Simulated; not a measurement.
How long does CCSD(T) take for Ge2Si2?

Ge2Si2 has 4 atoms, and is taken here as neutral and with spin multiplicity 1. A run at the CCSD(T)/def2-TZVPP level (180 basis functions) needed 17 s, on 4 threads of an Arm Neoverse V2, building on an earlier run. Every run below took under a minute.

Neighbour distances: Ge–Si 2.38 to 2.39 Å, Si–Si 2.43 Å. Single points, run with an electronic-structure code. Settings: no search from other starts. Each run used 4 threads of an Arm Neoverse V2.

Method     Basis                       Energy (hartree)  Correlation energy (hartree)  HOMO–LUMO gap (eV)  Wall time  Notes
PBE-D4     def2-TZVP (170 functions)   −4732.09913       –                             1.25                2.1 s      started from an earlier run; also forces
r²SCAN-D4  def2-TZVP (170 functions)   −4732.92201       –                             1.45                4.4 s      started from an earlier run
HF         6-31G (80 functions)        −4727.77203       –                             6.87                0.60 s
B3LYP-D4   def2-TZVP (170 functions)   −4733.12800       –                             2.47                2.8 s      started from an earlier run
BHLYP-D4   def2-TZVP (170 functions)   −4732.94983       –                             4.28                3.2 s      started from an earlier run
PBE0-D4    def2-TZVP (170 functions)   −4732.23700       –                             2.77                2.9 s      started from an earlier run
MP2        def2-TZVP (170 functions)   −4729.24920       −0.68898                      –                   3.0 s      28 frozen orbitals; started from an earlier run
RPA@PBE    def2-TZVP (170 functions)   −4729.54320       −1.05111                      –                   3.7 s      28 frozen orbitals; started from an earlier run
CCSD(T)    def2-TZVPP (180 functions)  −4729.29361       −0.73329                      –                   17 s       28 frozen orbitals; started from an earlier run

No ratio to PBE-D4/def2-TZVP is drawn for the higher levels, since the runs differ in settings.

The CCSD(T)/def2-TZVPP run was launched with:
    dft run in.yaml --threads 4 --pin off --events-out ev --progress --plain --max-ram 4787MiB

Times are wall-clock times, each measured once on a host shared with other jobs, which makes it rough. The program was a development build of December 2026, and later builds may differ in speed. The results hold for the settings shown, and need not be converged.
